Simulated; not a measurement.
# CH2NSn: results and run times by method

CH2NSn has 5 atoms, and is taken here with a charge of +1 and with spin multiplicity 1. A run at the r²SCAN-D4/def2-SVP level (64 basis functions) finished in 1.6 s, on 1 thread of an Arm Neoverse V1. Every run below took under ten seconds.

Neighbour distances: Sn–C 2.63 Å, C–N 1.15 Å, Sn–H 2.03 Å, N–H 1.01 Å. Single points, computed with an electronic-structure code. Hardware for each run: 1 thread of an Arm Neoverse V1.

| Method | Basis | Energy (hartree) | Wall time | Notes |
| --- | --- | --- | --- | --- |
| r²SCAN-D4 | def2-SVP (64 functions) | −307.91415 | 1.6 s | no search from other starts; core potential |
| HF | STO-3G (39 functions) | −6055.23527 | 0.56 s |  |

No ratio is drawn from the two times, since the runs differ in settings.

The r²SCAN-D4/def2-SVP run was launched with `dft run input.yaml --threads 1 --pin off --max-ram 2610MiB --events-out events.jsonl --progress --plain --runs-dir runs`.

Each time is the wall time of a single run on a shared host, where other jobs can slow it. The times of the program are those of a development build of December 2026. Unless noted, its times include a search for a lower state from other starts. The results hold for the settings shown, and need not be converged.
